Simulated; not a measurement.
# What PBE and RPA@PBE cost for C51H30N2

C51H30N2 (SMILES CN(C)c1ccc(C#Cc2ccc(C#Cc3ccc(C#Cc4ccc(C#Cc5ccc(C#Cc6ccc(C#CC#N)cc6)cc5)cc4)cc3)cc2)cc1) has 83 atoms, and is taken here as neutral and with spin multiplicity 1. A run at the RPA@PBE/def2-SVP level (892 basis functions) took 22 s, on one NVIDIA H100 GPU and 4 threads of an AMD EPYC 7R13 (Zen 3), building on an earlier run. Every run below took under a minute.

Neighbour distances: C–N 1.18 to 1.45 Å, C–C 1.23 to 1.43 Å, C–H 1.10 to 1.11 Å. Single points, computed with an electronic-structure code. Settings: no search from other starts. Hardware for each run: one NVIDIA H100 GPU and 4 threads of an AMD EPYC 7R13 (Zen 3).

| Method | Basis | Energy (hartree) | Correlation energy (hartree) | HOMO–LUMO gap (eV) | Dipole (D) | Wall time | Notes |
| --- | --- | --- | --- | --- | --- | --- | --- |
| PBE-D4 | def2-TZVP (1823 functions) | −2068.88707 | – | 1.18 | – | 13 s | density fitting; started from an earlier run |
| r²SCAN-D4 | def2-SVP (892 functions) | −2068.00710 | – | 1.32 | 15.54 | 18 s | density fitting; started from an earlier run; also forces |
| HF | 6-31G (537 functions) | −2056.58576 | – | 7.23 | – | 12 s | density fitting |
| B3LYP-D4 | 6-31G (537 functions) | −2070.37334 | – | 2.32 | – | 12 s | density fitting |
| PBE0-D4 | def2-TZVP (1823 functions) | −2068.98474 | – | 2.48 | – | 19 s | density fitting; started from an earlier run |
| MP2 | def2-SVP (892 functions) | −2062.65546 | −6.86919 | – | – | 34 s | 53 frozen orbitals; started from an earlier run |
| RPA@PBE | def2-SVP (892 functions) | −2065.90663 | −10.50901 | – | – | 22 s | 53 frozen orbitals; started from an earlier run |

No ratio to PBE-D4/def2-TZVP is drawn for the higher levels, because of different settings or a start from an earlier run.

The RPA@PBE/def2-SVP run was launched with `dft run in.yaml --threads 4 --pin off --events-out ev --progress --plain --max-ram 66560MiB --backend cuda --devices 0, --max-vram 37GiB`.

Times are wall-clock times, each measured once on a host shared with other jobs, which makes it rough. Other jobs may have used the GPU too. The program was a development build of December 2026, and later builds may differ in speed. Results belong to these settings; their convergence is not shown here.
